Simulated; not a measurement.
# CH6BClFNSi: results and run times by method

CH6BClFNSi has 12 atoms, and is taken here as neutral and with spin multiplicity 1. A run at the CCSD(T)/def2-TZVPP level (292 basis functions) took 4.5 s, on one NVIDIA H100 GPU and 2 threads of an AMD EPYC 7R13 (Zen 3).

Neighbour distances include: Si–Cl 2.09 Å, B–Si 2.02 Å, C–F 1.32 Å, C–N 1.31 Å. Single points, computed with an electronic-structure code. Each one ran with one NVIDIA H100 GPU and 2 threads of an AMD EPYC 7R13 (Zen 3).

| Method | Basis | Energy (hartree) | Correlation energy (hartree) | HOMO–LUMO gap (eV) | Dipole (D) | Wall time | Notes |
| --- | --- | --- | --- | --- | --- | --- | --- |
| PBE-D4 | def2-TZVPP (292 functions) | −970.43000 | – | 3.94 | 4.11 | 1.8 s | also forces |
| r²SCAN-D4 | def2-TZVPP (292 functions) | −970.84921 | – | 4.36 | 4.14 | 2.0 s | also forces |
| PBE0-D4 | def2-TZVPP (292 functions) | −970.50621 | – | 5.93 | – | 1.4 s |  |
| ωB97M-V | def2-TZVPP (292 functions) | −970.88611 | – | 10.04 | 4.36 | 6.0 s | also forces |
| ωB97X-V | def2-TZVPP (292 functions) | −970.82901 | – | 10.29 | – | 3.9 s |  |
| B2PLYP | def2-TZVPP (292 functions) | −970.59700 | – | – | – | 2.5 s | 14 frozen orbitals |
| MP2 | def2-QZVPP (548 functions) | −969.67695 | −1.13338 | – | – | 4.4 s | 14 frozen orbitals |
| CCSD(T) | def2-TZVPP (292 functions) | −969.65836 | −1.14624 | – | – | 4.5 s | 14 frozen orbitals |

No ratio to PBE-D4/def2-TZVPP is drawn for the higher levels, because of different settings or a GPU on a shared host.

The CCSD(T)/def2-TZVPP run was launched with `dft run in.yaml --threads 2 --pin off --events-out ev --progress --plain --max-ram 20480MiB --backend cuda --devices 0, --max-vram 18GiB`.

Times are wall-clock times, each measured once on a shared host, where other jobs can slow it. Other jobs may have used the GPU too. The times of the program are those of a development build of December 2026. Unless noted, its times include a search for a lower state from other starts. The results hold for the settings shown, and need not be converged.
